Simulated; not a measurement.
Timings for C4H16F2FeN4: revPBE and CAM-B3LYP

C4H16F2FeN4 has 27 atoms, and is taken here with a charge of +2 and with spin multiplicity 1. A run at the CAM-B3LYP/aug-cc-pVDZ level (433 basis functions) finished in 13 s, on one NVIDIA H100 GPU and 2 threads of an AMD EPYC 7R13 (Zen 3). Every run below took under a minute.

Neighbour distances: Fe–F 2.30 Å. No bond of normal length joins its 25 pieces, which come within 1.29 Å. The geometry need not be a minimum. Single point, computed with an electronic-structure code. Settings: aug-cc-pVDZ (433 functions); density fitting. CAM-B3LYP took 13 s on one NVIDIA H100 GPU and 2 threads of an AMD EPYC 7R13 (Zen 3). Result: energy −1842.70573 hartree.

Another geometry was used too. Neighbour distances include: Fe–F 1.84 Å, Fe–N 2.21 to 2.23 Å, C–N 1.48 Å, C–C 1.53 Å. Single point with forces, computed with an electronic-structure code. Settings: aug-cc-pVDZ (433 functions); no search from other starts; density fitting. revPBE took 6.0 s on one NVIDIA H100 GPU and 2 threads of an AMD EPYC 7R13 (Zen 3). Result: energy −1843.78238 hartree.

The CAM-B3LYP run was launched with:
    dft run in.yaml --threads 2 --pin off --events-out ev --progress --plain --max-ram 32768MiB --backend cuda --devices 0, --max-vram 18GiB

Times are wall-clock times, each measured once on a host shared with other jobs, which makes it rough. Other jobs may have used the GPU too. The program was a development build of December 2026, and later builds may differ in speed. Unless noted, its times include a search for a lower state from other starts. Results belong to these settings; their convergence is not shown here.
